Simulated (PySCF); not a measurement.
# The cost of calculations on C8H6O2

C8H6O2 (SMILES C#CC1=C(C(=O)OC)C1=C) has 16 atoms, and is taken here as neutral and with spin multiplicity 1. An NMR calculation at the PBE0/pcSseg-1 level (200 basis functions) took 34 s in PySCF, on 1 thread of an Arm Neoverse V1. Every run below took under a minute.

Neighbour distances: C–O 1.21 to 1.42 Å, C–C 1.21 to 1.46 Å, C–H 1.05 to 1.09 Å. NMR calculations with field gradients and a triplet excitation, run with PySCF 2.14.0 (with in-house routines). Settings: density fitting. Each run used 1 thread of an Arm Neoverse V1.

| Method | Basis | Mean C shielding (ppm) | Mean H shielding (ppm) | HOMO–LUMO gap (eV) | Wall time |
| --- | --- | --- | --- | --- | --- |
| LDA | pcSseg-1 (200 functions) | 66.4 | 26.84 | 1.96 | 40 s |
| B97-2 | def2-SVP (170 functions) | 91.5 | 27.86 | 3.51 | 25 s |
| PBE0 | pcSseg-1 (200 functions) | 74.7 | 27.36 | 3.77 | 34 s |

No ratio to LDA/pcSseg-1 is drawn for B97-2/def2-SVP or PBE0/pcSseg-1, since the runs differ in settings.

Times are wall-clock times, each measured once on a shared host, where other jobs can slow it. The results hold for the settings shown, and need not be converged.
